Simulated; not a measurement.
# How long does CCSD(T) take for C3H3I?

C3H3I (SMILES IC1=CC1) has 7 atoms, and is taken here as neutral and with spin multiplicity 1. A run at the CCSD(T)/def2-TZVPP level (185 basis functions) needed 1.8 min, on 2 threads of an Arm Neoverse V1.

Neighbour distances: C–I 2.03 Å, C–C 1.29 to 1.51 Å, C–H 1.08 to 1.09 Å. Single points, run with an electronic-structure code. Settings: core potential. Hardware for each run: 2 threads of an Arm Neoverse V1.

| Method | Basis | Energy (hartree) | Correlation energy (hartree) | HOMO–LUMO gap (eV) | Dipole (D) | Wall time | Notes |
| --- | --- | --- | --- | --- | --- | --- | --- |
| LDA | def2-TZVPP (185 functions) | −412.27776 | – | 4.17 | – | 1.5 s |  |
| revPBE-D4 | def2-TZVPP (185 functions) | −413.80458 | – | 4.24 | – | 2.4 s |  |
| B97M-V | def2-TZVPP (185 functions) | −413.76366 | – | 4.68 | – | 12 s |  |
| r²SCAN-D4 | def2-TZVPP (185 functions) | −413.81831 | – | 4.61 | 0.82 | 6.5 s | also forces |
| HSE06-D4 | def2-TZVPP (185 functions) | −413.64029 | – | 5.43 | – | 3.6 s |  |
| PBE0-D4 | def2-TZVPP (185 functions) | −413.64896 | – | 6.20 | – | 3.4 s |  |
| ωB97X-V | def2-TZVPP (185 functions) | −413.72558 | – | 10.55 | – | 9.5 s |  |
| PBE-QIDH | def2-TZVPP (185 functions) | −413.46954 | – | – | – | 6.5 s | 7 frozen orbitals |
| MP2 | def2-QZVPP (343 functions) | −413.12874 | −1.17735 | – | – | 20 s | 7 frozen orbitals |
| RPA@PBE | def2-TZVPP (185 functions) | −413.29014 | −1.38246 | – | – | 6.5 s | 7 frozen orbitals |
| CCSD(T) | def2-TZVPP (185 functions) | −412.94330 | −0.99816 | – | – | 1.8 min | 7 frozen orbitals |

At the same numerical settings on the same kind of machine, PBE-QIDH/def2-TZVPP took about 4.5 times as long as LDA/def2-TZVPP, RPA@PBE/def2-TZVPP about 4.5 times and CCSD(T)/def2-TZVPP about 76 times. No ratio to LDA/def2-TZVPP is drawn for r²SCAN-D4/def2-TZVPP or MP2/def2-QZVPP, since the runs differ in settings.

Neighbour distances at the start: C–I 2.07 Å, C–C 1.31 to 1.53 Å, C–H 1.09 to 1.11 Å. Geometry optimisations, computed with an electronic-structure code. Settings: def2-TZVP (161 functions); core potential.

| Method | Energy (hartree) | Correlation energy (hartree) | Dipole (D) | Wall time | Hardware |
| --- | --- | --- | --- | --- | --- |
| PBE0-D4 | −413.64795 | – | 0.81 | 29 s | 2 threads, Arm Neoverse V1 |
| MP2 | −412.91351 | −0.97046 | – | 99 s | 1 thread, Arm Neoverse V1 |

No cost ratio is given, since the runs differ in hardware and settings.

The CCSD(T)/def2-TZVPP run was launched with `dft run in.yaml --threads 2 --pin off --events-out ev --progress --plain --max-ram 4352MiB`.

Each time is the wall time of a single run on a host shared with other jobs, which makes it rough. The times of the program are those of a development build of December 2026. Unless noted, its times include a search for a lower state from other starts. Results belong to these settings; their convergence is not shown here.
